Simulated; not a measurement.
What PBE and PBE0 cost for CuCd7Te7Br2

CuCd7Te7Br2 has 17 atoms, and is taken here with a charge of +1 and with spin multiplicity 3, which need not be its ground state. A run at the PBE0-D4/def2-SVP level (494 basis functions) finished in 25 s, on one NVIDIA H100 GPU and 2 threads of an AMD EPYC 7R13 (Zen 3).

Neighbour distances include: Cd–Te 2.70 to 3.27 Å, Cd–Cd 3.24 to 3.59 Å, Cd–Br 2.63 to 2.83 Å, Cu–Te 2.59 to 2.64 Å. Single points, run with an electronic-structure code. Settings: def2-SVP (494 functions); unrestricted; no search from other starts; density fitting; core potential. Each one ran with one NVIDIA H100 GPU and 2 threads of an AMD EPYC 7R13 (Zen 3).

Method   Energy (hartree)  Wall time  Notes
PBE-D4   −9837.78973       17 s       started from an earlier run
HF       −9820.19935       21 s       started from an earlier run
PBE0-D4  −9838.03318       25 s

No ratio to PBE-D4 is drawn for PBE0-D4, since the runs differ in settings.

The PBE0-D4 run was launched with:
    dft run in.yaml --threads 2 --pin off --events-out ev --progress --plain --max-ram 32768MiB --backend cuda --devices 0, --max-vram 18GiB

Times are wall-clock times, each measured once on a host shared with other jobs, which makes it rough. Other jobs may have used the GPU too. The times of the program are those of a development build of December 2026. The results hold for the settings shown, and need not be converged.
